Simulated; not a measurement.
# What PBE and r²SCAN cost for YbZn2

The system is a crystal of composition YbZn2. A run at the r²SCAN level (6 atoms, 8×8×8 k mesh) needed 54 s, on 1 thread of an Intel Xeon 6975P-C (Granite Rapids).

Cell: 6 atoms, space group Imma, edges of 5.684 Å, angles of 133.4°, 101.5° and 96.5°, 20.41 Å³ per atom. Single points with forces and stress, computed with an electronic-structure code. Settings: an 8×8×8 k mesh; no spin polarisation. Each one ran with 1 thread of an Intel Xeon 6975P-C (Granite Rapids).
- PBE (plane waves to 420 eV with PAW; also bands on a path, DOS, Bader charges, populations and fields on a grid): 1.8 min; no gap, pressure 0.0 GPa, largest force 0.004 eV/Å
- r²SCAN (plane waves to 500 eV with PAW): 54 s; no gap, pressure −2.2 GPa, largest force 0.070 eV/Å

No cost ratio is given, since the runs differ in settings.

The r²SCAN run was launched with `dft run input.yaml --threads 1 --pin off --max-ram 2560MiB --backend cpu --events-out ev --progress --plain --runs-dir out`.

Each time is the wall time of a single run on a shared host, where other jobs can slow it. The times of the program are those of a development build of December 2026. The results hold for the settings shown, and need not be converged.
